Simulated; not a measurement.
# CH3AlCl2S at 3 levels of theory: results, times and hardware

CH3AlCl2S has 8 atoms, and is taken here as neutral and with spin multiplicity 3, which need not be its ground state. A run at the PBE0-D4/def2-TZVP level (197 basis functions) needed 14 s, on 4 threads of an Arm Neoverse V2. Every run below took under a minute.

Neighbour distances: Al–Cl 2.09 to 2.10 Å, Al–S 2.16 Å, C–S 1.84 Å, C–H 1.10 Å. Single points, computed with an electronic-structure code. Settings: def2-TZVP (197 functions); unrestricted; no search from other starts. Hardware for each run: 4 threads of an Arm Neoverse V2.

| Method | Energy (hartree) | Wall time | Notes |
| --- | --- | --- | --- |
| PBE-D4 | −1600.27313 | 6.5 s | started from an earlier run |
| r²SCAN-D4 | −1600.86845 | 11 s | started from an earlier run |
| PBE0-D4 | −1600.40239 | 14 s |  |

No ratio to PBE-D4 is drawn for r²SCAN-D4 or PBE0-D4, because of different settings or a start from an earlier run.

The PBE0-D4 run was launched with `dft run in.yaml --threads 4 --pin off --events-out ev --progress --plain --max-ram 3916MiB`.

Times are wall-clock times, each measured once on a host shared with other jobs, which makes it rough. The program was a development build of December 2026, and later builds may differ in speed. Results belong to these settings; their convergence is not shown here.
